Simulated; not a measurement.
# C5H4F4: results and run times by method

C5H4F4 (SMILES C=C(F)CC(F)=C(F)F) has 13 atoms, and is taken here as neutral and with spin multiplicity 1. A run at the r²SCAN-D4/def2-SVP level (146 basis functions) finished in 1.6 s, on 4 threads of an Arm Neoverse V2. Every run below took under ten seconds.

Neighbour distances: C–F 1.32 to 1.35 Å, C–C 1.32 to 1.51 Å, C–H 1.07 to 1.09 Å. Single points, run with an electronic-structure code. Each run used 4 threads of an Arm Neoverse V2.
- r²SCAN-D4 (def2-SVP, 146 functions; no search from other starts): 1.6 s; energy −591.50679 hartree
- HF (STO-3G, 49 functions): 0.16 s; energy −581.42518 hartree

No cost ratio is given, since the runs differ in settings.

The r²SCAN-D4/def2-SVP run was launched with `dft run input.yaml --threads 4 --pin off --max-ram 7830MiB --events-out events.jsonl --progress --plain --runs-dir runs`.

Each time is the wall time of a single run on a shared host, where other jobs can slow it. The program was a development build of December 2026, and later builds may differ in speed. Unless noted, its times include a search for a lower state from other starts. The results hold for the settings shown, and need not be converged.
